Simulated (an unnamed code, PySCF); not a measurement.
# The cost of calculations on C4H4B2ClF

C4H4B2ClF (SMILES FB1C=CBC=C1Cl) has 12 atoms, and is taken here as neutral and with spin multiplicity 1. A run at the CCSD(T)/def2-SVP level (136 basis functions) needed 26 s in the unnamed code, on 4 threads of an Arm Neoverse V1.

Neighbour distances include: C–Cl 1.75 Å, B–F 1.33 Å, C–C 1.35 Å, B–C 1.56 to 1.58 Å. Single points, computed with the unnamed code. Each run used 4 threads of an Arm Neoverse V1.
- MP2 (def2-TZVPP, 315 functions; 12 frozen orbitals): 11 s; energy −763.51121 hartree, correlation energy −1.23156 hartree
- CCSD(T) (def2-SVP, 136 functions; 12 frozen orbitals): 26 s; energy −762.84387 hartree, correlation energy −1.06926 hartree

No ratio is drawn from the two times, since the runs differ in settings.

Another geometry was used too. Neighbour distances include: C–Cl 1.74 Å, B–F 1.32 Å, C–C 1.35 Å, B–C 1.55 to 1.57 Å. NMR calculation with field gradients, a triplet excitation and fields on a grid, computed with PySCF 2.14.0 (with in-house routines). Settings: pcSseg-1 (163 functions); density fitting; PBE0. Result: mean C shielding 20.0 ppm, mean H shielding 24.43 ppm, HOMO–LUMO gap 4.01 eV.

Another geometry was used too. Neighbour distances include: C–Cl 1.74 Å, B–F 1.32 Å, C–C 1.34 to 1.35 Å, B–C 1.55 to 1.57 Å. Single point, computed with the unnamed code. Settings: def2-SVP (136 functions); no search from other starts. r²SCAN-D4 took 2.0 s on 4 threads of an Arm Neoverse V1. Result: energy −764.03694 hartree.

The CCSD(T)/def2-SVP run was launched with `dft run input.yaml --threads 4 --pin off --max-ram 7830MiB --events-out events.jsonl --progress --plain --runs-dir runs`.

Times are wall-clock times, each measured once on a shared host, where other jobs can slow it. The unnamed code was a development build of December 2026, and later builds may differ in speed. Unless noted, its times include a search for a lower state from other starts. The results hold for the settings shown, and need not be converged.
